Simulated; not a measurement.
# Timings for VCd15Se16: PBE, HSE06 and more

The system is a supercell of composition VCd15Se16 with a charge of +1 per cell. A run at the HSE06 level (32 atoms, 1×1×1 shifted k mesh) took 73 s, on one NVIDIA H100 GPU and 2 threads of an AMD EPYC 7R13 (Zen 3), building on an earlier run. Every run below took under five minutes.

Cell: 32 atoms, edges of 8.680, 8.680 and 14.156 Å, angles of 90°, 90° and 120°, 28.87 Å³ per atom. Single points with forces, computed with an electronic-structure code. Settings: a 1×1×1 shifted k mesh; spin-polarised; total moment held. Each run used one NVIDIA H100 GPU and 2 threads of an AMD EPYC 7R13 (Zen 3).

| Method | Basis | Gap (eV) | Largest force (eV/Å) | Net moment (μB) | Wall time | Notes |
| --- | --- | --- | --- | --- | --- | --- |
| PBE | PAW (an earlier set), 550 eV | 0.85 | 0.036 | 2.00 | 3.2 s |  |
| r²SCAN | PAW (an earlier set), 500 eV | 1.49 | 0.157 | 2.00 | 4.3 s |  |
| HSE06 | PAW (an earlier set), 420 eV | – | 0.197 | – | 73 s | started from an earlier run; also populations, field gradients and analysis of states |

No ratio to PBE is drawn for r²SCAN or HSE06, since the runs differ in settings. At one k point in this cell, the results of HSE06 may be off.

Each time is the wall time of a single run on a shared host, where other jobs can slow it. Other jobs may have used the GPU too. The times of the program are those of a development build of December 2026. With spin, its times can include a search for a lower state. Gaps lie between the cell's highest filled and lowest empty level on the k mesh. The 1×1×1 mesh is coarse, and a denser one would cost more. Some runs may not have reached the lowest state. Results belong to these settings; their convergence is not shown here.
